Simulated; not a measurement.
# What r²SCAN and CCSD(T) cost for CH4BeSeSi

CH4BeSeSi has 8 atoms, and is taken here as neutral and with spin multiplicity 1. A run at the CCSD(T)/def2-TZVP level (159 basis functions) finished in 47 s, on 2 threads of an Arm Neoverse V1. Every run below took under a minute.

Neighbour distances include: Si–Se 2.26 Å, Be–Se 2.07 Å, Be–Si 2.53 Å, Be–C 1.68 Å. Single points, run with an electronic-structure code. Each one ran with 2 threads of an Arm Neoverse V1.

| Method | Basis | Energy (hartree) | Correlation energy (hartree) | HOMO–LUMO gap (eV) | Dipole (D) | Wall time | Notes |
| --- | --- | --- | --- | --- | --- | --- | --- |
| PBE0 | def2-TZVPD (195 functions) | −2745.87133 | – | 4.02 | 0.52 | 7.5 s | also forces |
| CCSD(T) | def2-TZVP (159 functions) | −2744.33831 | −0.68041 | – | – | 47 s | 15 frozen orbitals |

No ratio is drawn from the two times, since the runs differ in settings.

Another geometry was used too. Neighbour distances include: Si–Se 2.23 Å, Be–Se 2.14 Å, Be–Si 2.15 Å, Be–C 1.73 Å. Single point, computed with an electronic-structure code. Settings: def2-SVP (93 functions); no search from other starts. r²SCAN-D4 took 1.8 s on 2 threads of an Arm Neoverse V1. Result: energy −2745.82570 hartree.

The CCSD(T)/def2-TZVP run was launched with `dft run input.yaml --threads 2 --pin off --max-ram 4350MiB --events-out events.jsonl --progress --plain --runs-dir runs`.

Each time is the wall time of a single run on a shared host, where other jobs can slow it. The program was a development build of December 2026, and later builds may differ in speed. Unless noted, its times include a search for a lower state from other starts. Results belong to these settings; their convergence is not shown here.
